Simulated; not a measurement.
# Pt2PdS6: results and run times by method

The system is a crystal of composition Pt2PdS6. A run at the r²SCAN level (9 atoms, 6×6×6 k mesh) needed 75 s, on 4 threads of an Arm Neoverse V2.

Cell: 9 atoms, space group R-3, edges of 7.373 Å, angles of 49.6°, 23.74 Å³ per atom. Single points with forces and stress, computed with an electronic-structure code. Settings: no spin polarisation. Hardware for each run: 4 threads of an Arm Neoverse V2.

| Method | Basis | k mesh | Gap (eV) | Pressure (GPa) | Largest force (eV/Å) | Wall time | Notes |
| --- | --- | --- | --- | --- | --- | --- | --- |
| PBE | PAW, 420 eV | 3×3×3 | 1.43 | 0.0 | 0.012 | 1.2 s |  |
| r²SCAN | PAW, 500 eV | 6×6×6 | 1.42 | −1.9 | 0.084 | 75 s | also bands on a path, DOS, Bader charges, populations and fields on a grid |

No ratio is drawn from the two times, since the runs differ in settings.

The r²SCAN run was launched with `dft run input.yaml --threads 4 --pin off --max-ram 8192MiB --backend cpu --events-out ev --progress --plain --runs-dir out`.

Times are wall-clock times, each measured once on a shared host, where other jobs can slow it. The times of the program are those of a development build of December 2026. Gaps are read on the k mesh, which can miss the band edges. Results belong to these settings; their convergence is not shown here.
